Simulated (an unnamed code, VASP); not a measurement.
# How long does r²SCAN take for LaRhI6?

The system is a crystal of composition LaRhI6. A relaxation of cell and atoms at the r²SCAN+rVV10 level (8 atoms, 4×4×4 k mesh) finished in 91 s in the unnamed code, on 4 threads of an Arm Neoverse V1.

Starting cell: 8 atoms, space group R-3, edges of 7.799 Å, angles of 53.9°, 35.94 Å³ per atom. Relaxation of cell and atoms, run with the unnamed code. Settings: plane waves to 500 eV with PAW; a 4×4×4 k mesh; no spin polarisation. r²SCAN+rVV10 took 91 s on 4 threads of an Arm Neoverse V1. Result: relaxed volume 37.02 Å³/atom, gap 0.94 eV.

The cell is the same as at the start above. Single point with forces and stress, computed with VASP 6.6.1. Settings: plane waves to 520 eV with PAW (I, La, Rh_pv); a 4×4×4 k mesh; no spin polarisation; PBEsol. Result: gap 0.68 eV, pressure 0.0 GPa.

The r²SCAN+rVV10 run was launched with `dft run input.yaml --threads 4 --pin off --max-ram 4608MiB --backend cpu --events-out ev --progress --plain --runs-dir out`.

Times are wall-clock times, each measured once on a shared host, where other jobs can slow it. The times of the unnamed code are those of a development build of December 2026. Gaps are read on the k mesh, which can miss the band edges. The results hold for the settings shown, and need not be converged.
